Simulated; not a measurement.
# The cost of calculations on C4H10B2O

C4H10B2O (SMILES BC1COCC1B) has 17 atoms, and is taken here as neutral and with spin multiplicity 1. A run at the r²SCAN-D4/def2-SVP level (148 basis functions) took 7.8 s, on 2 threads of an Intel Xeon at 2.5 GHz (Skylake/Cascade Lake). Every run below took under ten seconds.

Neighbour distances include: C–O 1.42 Å, C–C 1.54 Å, B–C 1.57 Å, C–H 1.09 to 1.10 Å. Single points, computed with an electronic-structure code. Hardware for each run: 2 threads of an Intel Xeon at 2.5 GHz (Skylake/Cascade Lake).

| Method | Basis | Energy (hartree) | HOMO–LUMO gap (eV) | Wall time | Notes |
| --- | --- | --- | --- | --- | --- |
| r²SCAN-D4 | def2-SVP (148 functions) | −282.90352 | 3.46 | 7.8 s | no search from other starts |
| HF | STO-3G (45 functions) | −278.02488 | – | 1.2 s |  |

No cost ratio is given, since the runs differ in settings.

The r²SCAN-D4/def2-SVP run was launched with `dft run input.yaml --threads 2 --pin off --max-ram 5220MiB --events-out events.jsonl --progress --plain --runs-dir runs`.

Times are wall-clock times, each measured once on a host shared with other jobs, which makes it rough. The times of the program are those of a development build of December 2026. Unless noted, its times include a search for a lower state from other starts. Results belong to these settings; their convergence is not shown here.
